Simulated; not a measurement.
# Mg3H6: results and run times by method

Mg3H6 has 9 atoms, and is taken here as neutral and with spin multiplicity 1. A run at the CCSD(T)/def2-TZVPP level (180 basis functions) needed 52 s, on 4 threads of an Arm Neoverse V2, building on an earlier run. Every run below took under a minute.

Neighbour distances: Mg–Mg 2.62 to 3.15 Å, Mg–H 1.70 to 2.01 Å. Single points, computed with an electronic-structure code. Settings: no search from other starts; started from an earlier run. Each run used 4 threads of an Arm Neoverse V2.

| Method | Basis | Energy (hartree) | Correlation energy (hartree) | HOMO–LUMO gap (eV) | Dipole (D) | Wall time | Notes |
| --- | --- | --- | --- | --- | --- | --- | --- |
| BLYP-D4 | def2-TZVP (132 functions) | −603.81294 | – | 3.62 | – | 1.0 s |  |
| PBE-D4 | def2-TZVP (132 functions) | −603.41367 | – | 3.68 | 5.22 | 1.0 s | also forces |
| r²SCAN-D4 | def2-TZVP (132 functions) | −603.72265 | – | 4.35 | – | 1.9 s |  |
| HF | def2-TZVP (132 functions) | −602.27618 | – | 10.45 | – | 0.45 s |  |
| BHLYP-D4 | def2-TZVP (132 functions) | −603.80909 | – | 7.17 | – | 1.1 s |  |
| PBE0-D4 | def2-TZVP (132 functions) | −603.48085 | – | 5.49 | – | 1.0 s |  |
| r²SCANh-D4 | def2-TZVP (132 functions) | −603.71625 | – | 4.98 | – | 2.0 s |  |
| MP2 | def2-TZVP (132 functions) | −602.92589 | −0.64969 | – | – | 0.65 s | 3 frozen orbitals |
| RPA@PBE | def2-TZVP (132 functions) | −603.34258 | −1.10052 | – | – | 1.6 s | 3 frozen orbitals |
| CCSD(T) | def2-TZVPP (180 functions) | −603.02106 | −0.74296 | – | – | 52 s | 3 frozen orbitals |

No ratio to PBE-D4/def2-TZVP is drawn for the higher levels, since the runs differ in settings.

The CCSD(T)/def2-TZVPP run was launched with `dft run in.yaml --threads 4 --pin off --events-out ev --progress --plain --max-ram 3916MiB`.

Each time is the wall time of a single run on a shared host, where other jobs can slow it. The program was a development build of December 2026, and later builds may differ in speed. The results hold for the settings shown, and need not be converged.
